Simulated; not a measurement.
# SrCdCl4: results and run times by method

The system is a crystal of composition SrCdCl4. A run at the r²SCAN level (6 atoms, 6×6×2 k mesh) needed 33 s, on 1 thread of an Intel Xeon at 2.5 GHz (Skylake/Cascade Lake), building on an earlier run. Every run below took under a minute.

Cell: 6 atoms, space group P-3m1, edges of 4.118, 4.118 and 11.453 Å, angles of 90°, 90° and 120°, 28.03 Å³ per atom. Single points with analysis of states, computed with an electronic-structure code. Settings: a 6×6×2 k mesh; no spin polarisation; started from an earlier run. Hardware for each run: 1 thread of an Intel Xeon at 2.5 GHz (Skylake/Cascade Lake).

| Method | Basis | Gap (eV) | Wall time |
| --- | --- | --- | --- |
| PBE-D3(BJ) | PAW, 420 eV | 3.39 | 20 s |
| r²SCAN | PAW, 500 eV | 3.98 | 33 s |

No ratio is drawn from the two times, since the runs differ in settings.

The r²SCAN run was launched with `dft run input.yaml --threads 1 --pin off --max-ram 2560MiB --backend cpu --events-out ev --progress --plain --runs-dir out`.

Times are wall-clock times, each measured once on a host shared with other jobs, which makes it rough. The program was a development build of December 2026, and later builds may differ in speed. Gaps are read on the k mesh, which can miss the band edges. Results belong to these settings; their convergence is not shown here.
